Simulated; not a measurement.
# What PBEsol and HSE06 cost for YHf31O64

The system is a supercell of composition YHf31O64 with a charge of −1 per cell. A relaxation of the atoms at the HSE06 level (96 atoms, 1×1×1 shifted k mesh) finished in 78 s, on one NVIDIA GB200 GPU and 8 threads of an Arm Neoverse V2. Every run below took under five minutes.

Starting cell: 96 atoms, edges of 10.192, 10.353 and 10.541 Å, angles of 90°, 99.6° and 90°, 11.42 Å³ per atom. Relaxation of the atoms, computed with an electronic-structure code. Further output: populations and analysis of states. Settings: plane waves to 420 eV with PAW; a 1×1×1 shifted k mesh; no spin polarisation; symmetry off. HSE06 took 78 s on one NVIDIA GB200 GPU and 8 threads of an Arm Neoverse V2. Result: gap 6.03 eV.

Starting cell: 96 atoms, edges of 10.192, 10.353 and 10.541 Å, angles of 90°, 99.6° and 90°, 11.42 Å³ per atom. Its atoms' positions may differ from those above. Relaxation of the atoms, run with an electronic-structure code. Further output: populations. Settings: plane waves to 420 eV with PAW; a 1×1×1 shifted k mesh; no spin polarisation; symmetry off. PBEsol took 5.8 s on one NVIDIA GB200 GPU and 8 threads of an Arm Neoverse V2. Result: gap 4.28 eV.

The HSE06 run was launched with `dft run in.yaml --threads 8 --pin off --max-ram 118750MiB --runs-dir r --events-out ev --progress --plain --backend cuda --devices 0, --max-vram 170GiB`.

Each time is the wall time of a single run on a shared host, where other jobs can slow it. Other jobs may have used the GPU too. The times of the program are those of a development build of December 2026. Gaps lie between the cell's highest filled and lowest empty level on the k mesh. The results hold for the settings shown, and need not be converged.
